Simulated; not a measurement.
# What HF and r²SCAN cost for CHPSnTe

CHPSnTe (SMILES P#C[Te]#[SnH]) has 5 atoms, and is taken here as neutral and with spin multiplicity 1. A run at the r²SCAN-D4/def2-SVP level (89 basis functions) took 2.7 s, on 1 thread of an Arm Neoverse V2.

Neighbour distances: Sn–Te 2.71 Å, C–Te 2.03 Å, C–P 1.56 Å, Sn–H 1.79 Å. Single points, computed with an electronic-structure code. Hardware for each run: 1 thread of an Arm Neoverse V2.
- r²SCAN-D4 (def2-SVP, 89 functions; no search from other starts; core potential): 2.7 s; energy −862.33792 hartree
- HF (STO-3G, 69 functions): 1.8 s; energy −12885.25913 hartree

No cost ratio is given, since the runs differ in settings.

The r²SCAN-D4/def2-SVP run was launched with `dft run input.yaml --threads 1 --pin off --max-ram 2610MiB --events-out events.jsonl --progress --plain --runs-dir runs`.

Times are wall-clock times, each measured once on a host shared with other jobs, which makes it rough. The times of the program are those of a development build of December 2026. Unless noted, its times include a search for a lower state from other starts. The results hold for the settings shown, and need not be converged.
